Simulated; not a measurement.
# Timings for C2H18N6Ni: PBE, PBE0 and more

C2H18N6Ni has 27 atoms, and is taken here with a charge of +1 and with spin multiplicity 2. A run at the PBE0-D4/def2-TZVP level (401 basis functions) finished in 4.0 min, on 4 threads of an Arm Neoverse V1. Every run below took under five minutes.

Neighbour distances include: Ni–N 2.06 to 2.16 Å, C–N 1.17 Å, C–C 1.45 Å, N–H 1.03 Å. Single points, run with an electronic-structure code. Settings: def2-TZVP (401 functions); unrestricted; no search from other starts. Each one ran with 4 threads of an Arm Neoverse V1.
- PBE-D4 (started from an earlier run): 54 s; energy −1923.20414 hartree
- r²SCAN-D4 (started from an earlier run): 51 s; energy −1923.69397 hartree
- PBE0-D4: 4.0 min; energy −1923.21519 hartree

No ratio to PBE-D4 is drawn for r²SCAN-D4 or PBE0-D4, because of different settings or a start from an earlier run. ⟨S²⟩ of the unrestricted determinant reaches 0.90, against 0.75 for a pure spin state.

The PBE0-D4 run was launched with `dft run in.yaml --threads 4 --pin off --events-out ev --progress --plain --max-ram 9574MiB`.

Times are wall-clock times, each measured once on a host shared with other jobs, which makes it rough. The program was a development build of December 2026, and later builds may differ in speed. The results hold for the settings shown, and need not be converged.
